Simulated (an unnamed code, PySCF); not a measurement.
# What CCSD(T) cost for C5H5N3O

C5H5N3O (SMILES Nc1cnncc1C=O) has 14 atoms, and is taken here as neutral and with spin multiplicity 1. A run at the CCSD(T)/def2-SVP level (151 basis functions) finished in 44 s in the unnamed code, on 4 threads of an Arm Neoverse V2.

Neighbour distances include: N–N 1.31 Å, C–O 1.21 Å, C–N 1.30 to 1.34 Å, C–C 1.40 to 1.45 Å. NMR calculations, run with PySCF 2.14.0 (with in-house routines). Settings: 6-31G (91 functions); density fitting. Each run used 1 thread of an Arm Neoverse N1.
- OPBE: mean C shielding 66.9 ppm, mean H shielding 24.61 ppm, HOMO–LUMO gap 1.56 eV
- PBE0: mean C shielding 58.7 ppm, mean H shielding 24.57 ppm, HOMO–LUMO gap 4.04 eV

Another geometry was used too. Neighbour distances include: C–O 1.22 Å, N–N 1.34 Å, C–N 1.32 to 1.34 Å, C–C 1.41 to 1.46 Å. Single points, run with the unnamed code. Hardware for each run: 4 threads of an Arm Neoverse V2.
- MP2 (def2-TZVPP, 349 functions; 9 frozen orbitals): 9.9 s; energy −432.18499 hartree, correlation energy −1.60626 hartree
- CCSD(T) (def2-SVP, 151 functions; 9 frozen orbitals): 44 s; energy −431.48346 hartree, correlation energy −1.39901 hartree

No cost ratio is given, since the runs differ in settings.

Another geometry was used too. Neighbour distances include: C–O 1.21 Å, N–N 1.31 Å, C–N 1.30 to 1.34 Å, C–C 1.40 to 1.45 Å. Single point, computed with the unnamed code. Settings: def2-SVP (151 functions); no search from other starts. r²SCAN-D4 took 1.8 s on 4 threads of an Arm Neoverse V2. Result: energy −432.42980 hartree.

The CCSD(T)/def2-SVP run was launched with `dft run input.yaml --threads 4 --pin off --max-ram 7830MiB --events-out events.jsonl --progress --plain --runs-dir runs`.

Each time is the wall time of a single run on a shared host, where other jobs can slow it. The unnamed code was a development build of December 2026, and later builds may differ in speed. Unless noted, its times include a search for a lower state from other starts. Results belong to these settings; their convergence is not shown here.
